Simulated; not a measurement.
# Rb2H3: results and run times by method

Rb2H3 has 5 atoms, and is taken here with a charge of −1 and with spin multiplicity 5, which need not be its ground state. A run at the CCSD(T)/def2-TZVPPD level (131 basis functions) finished in 32 s, on 4 threads of an Arm Neoverse V1, building on an earlier run. Every run below took under a minute.

No bond of normal length joins its 5 pieces, which come within 0.91 Å. Single points, run with an electronic-structure code. Settings: unrestricted. Hardware for each run: 4 threads of an Arm Neoverse V1.

| Method | Basis | Energy (hartree) | Correlation energy (hartree) | Wall time | Notes |
| --- | --- | --- | --- | --- | --- |
| LDA | def2-TZVPD (93 functions) | −49.60230 | – | 0.85 s | no search from other starts; core potential; started from an earlier run |
| PBE-D4 | def2-TZVPD (93 functions) | −49.89346 | – | 1.9 s | no search from other starts; core potential; started from an earlier run |
| r²SCAN-D4 | def2-TZVPD (93 functions) | −49.87738 | – | 3.3 s | no search from other starts; core potential; started from an earlier run |
| HF | STO-3G (47 functions) | −5816.26806 | – | 0.20 s | no search from other starts |
| CAM-B3LYP-D4 | def2-TZVPD (93 functions) | −49.83685 | – | 2.2 s | no search from other starts; core potential; started from an earlier run |
| PBE0-D4 | def2-TZVPD (93 functions) | −49.88560 | – | 5.5 s | core potential; started from an earlier run |
| ωB97X-V | def2-TZVPD (93 functions) | −49.80206 | – | 17 s | no search from other starts; core potential; started from an earlier run |
| B2PLYP | def2-TZVPD (93 functions) | −49.65202 | – | 1.9 s | no frozen orbitals; no search from other starts; core potential; started from an earlier run |
| MP2 | def2-TZVPD (93 functions) | −49.38821 | −0.17299 | 0.50 s | no frozen orbitals; no search from other starts; core potential; started from an earlier run |
| RPA@PBE | def2-TZVPD (93 functions) | −49.55846 | −0.35367 | 2.4 s | no frozen orbitals; no search from other starts; core potential; started from an earlier run |
| CCSD(T) | def2-TZVPPD (131 functions) | −49.48431 | −0.26869 | 32 s | no frozen orbitals; no search from other starts; core potential; started from an earlier run |

No ratio to PBE-D4/def2-TZVPD is drawn for the higher levels, because of different settings or a start from an earlier run. The highest filled level lies above zero in at least one run, where the extra charge is then held only by the finite basis.

The CCSD(T)/def2-TZVPPD run was launched with `dft run in.yaml --threads 4 --pin off --events-out ev --progress --plain --max-ram 3916MiB`.

Each time is the wall time of a single run on a shared host, where other jobs can slow it. The program was a development build of December 2026, and later builds may differ in speed. Unless noted, its times include a search for a lower state from other starts. The results hold for the settings shown, and need not be converged.
